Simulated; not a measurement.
# The cost of calculations on CFGe

CFGe has 3 atoms, and is taken here as neutral and with spin multiplicity 6, which need not be its ground state. A run at the CCSDT(Q)/cc-pVDZ level (55 basis functions) needed 41 s, on 1 thread of an Arm Neoverse V1. Every run below took under a minute.

Neighbour distances: Ge–C 2.00 Å, C–F 1.30 Å. Single points, run with an electronic-structure code.

| Method | Basis | Energy (hartree) | Correlation energy (hartree) | Dipole (D) | Wall time | Hardware | Notes |
| --- | --- | --- | --- | --- | --- | --- | --- |
| PBE | cc-pVDZ (55 functions) | −2214.14401 | – | – | 1.3 s | 1 thread, Arm Neoverse V1 | unrestricted |
| revPBE | cc-pVDZ (55 functions) | −2214.40419 | – | – | 1.3 s | 1 thread, Arm Neoverse V1 | unrestricted |
| r²SCAN | cc-pVDZ (55 functions) | −2214.54063 | – | 0.55 | 4.1 s | 1 thread, Arm Neoverse V1 | unrestricted; also forces |
| HF | cc-pVDZ (55 functions) | −2212.42015 | – | – | 0.81 s | 1 thread, Arm Neoverse V1 | unrestricted |
| B3LYP | cc-pVDZ (55 functions) | −2214.63644 | – | – | 2.0 s | 1 thread, Arm Neoverse V1 | unrestricted |
| PBE0 | cc-pVDZ (55 functions) | −2214.20442 | – | 0.61 | 2.5 s | 1 thread, Arm Neoverse V1 | unrestricted; also forces |
| r²SCAN0 | cc-pVDZ (55 functions) | −2214.50916 | – | – | 4.3 s | 1 thread, Arm Neoverse V1 | unrestricted |
| B2PLYP | cc-pVDZ (55 functions) | −2214.07261 | – | – | 2.7 s | 1 thread, Arm Neoverse V1 | 16 frozen orbitals; unrestricted |
| RPA@PBE | cc-pVDZ (55 functions) | −2212.87612 | −0.49839 | – | 1.9 s | 1 thread, Arm Neoverse V1 | 16 frozen orbitals; unrestricted |
| CCSD(T) | cc-pVDZ (55 functions) | −2212.74649 | −0.32633 | – | 6.0 s | 1 thread, Arm Neoverse V1 | 16 frozen orbitals; unrestricted; also forces |
| CCSD(T) | def2-TZVPP (110 functions) | −2212.92484 | −0.42639 | – | 11 s | 1 × NVIDIA H100 + 2 threads, AMD EPYC 7R13 (Zen 3) | 16 frozen orbitals; restricted open-shell |
| CCSDT(Q) | cc-pVDZ (55 functions) | −2212.74813 | −0.32796 | – | 41 s | 1 thread, Arm Neoverse V1 | 16 frozen orbitals; unrestricted |

No ratio to PBE/cc-pVDZ is drawn for the higher levels, because of different hardware or settings or searches for a lower state. CCSDT(Q)/cc-pVDZ lies 1.64 millihartree below CCSD(T)/cc-pVDZ.

The CCSDT(Q)/cc-pVDZ run was launched with `dft run in.yaml --threads 1 --pin off --events-out ev --progress --plain --max-ram 2393MiB`.

Times are wall-clock times, each measured once on a shared host, where other jobs can slow it. Other jobs may have used the GPU too. The program was a development build of December 2026, and later builds may differ in speed. Unless noted, its times include a search for a lower state from other starts. Results belong to these settings; their convergence is not shown here.
